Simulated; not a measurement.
The cost of calculations on C4H6O3SSi

C4H6O3SSi (SMILES Oc1ccoc1[SiH](O)S) has 15 atoms, and is taken here as neutral and with spin multiplicity 1. A run at the CCSD(T)/def2-SVP level (164 basis functions) finished in 64 s, on 4 threads of an Arm Neoverse V2.

Neighbour distances include: Si–S 2.16 Å, Si–O 1.69 Å, Si–C 1.83 Å, C–O 1.34 to 1.38 Å. Single points, computed with an electronic-structure code. Each run used 4 threads of an Arm Neoverse V2.

Method   Basis                       Energy (hartree)  Correlation energy (hartree)  Wall time  Notes
MP2      def2-TZVPP (385 functions)  −1067.88470       −1.63052                      17 s       17 frozen orbitals
CCSD(T)  def2-SVP (164 functions)    −1066.95132       −1.39194                      64 s       17 frozen orbitals

No ratio is drawn from the two times, since the runs differ in settings.

Another geometry was used too. Neighbour distances include: Si–S 2.16 Å, Si–O 1.63 Å, Si–C 1.85 Å, C–O 1.34 to 1.37 Å. Single point, computed with an electronic-structure code. Settings: def2-SVP (164 functions); no search from other starts. r²SCAN-D4 took 2.5 s on 4 threads of an Arm Neoverse V2. Result: energy −1068.69710 hartree.

The CCSD(T)/def2-SVP run was launched with:
    dft run input.yaml --threads 4 --pin off --max-ram 7830MiB --events-out events.jsonl --progress --plain --runs-dir runs

Each time is the wall time of a single run on a shared host, where other jobs can slow it. The program was a development build of December 2026, and later builds may differ in speed. Unless noted, its times include a search for a lower state from other starts. Results belong to these settings; their convergence is not shown here.
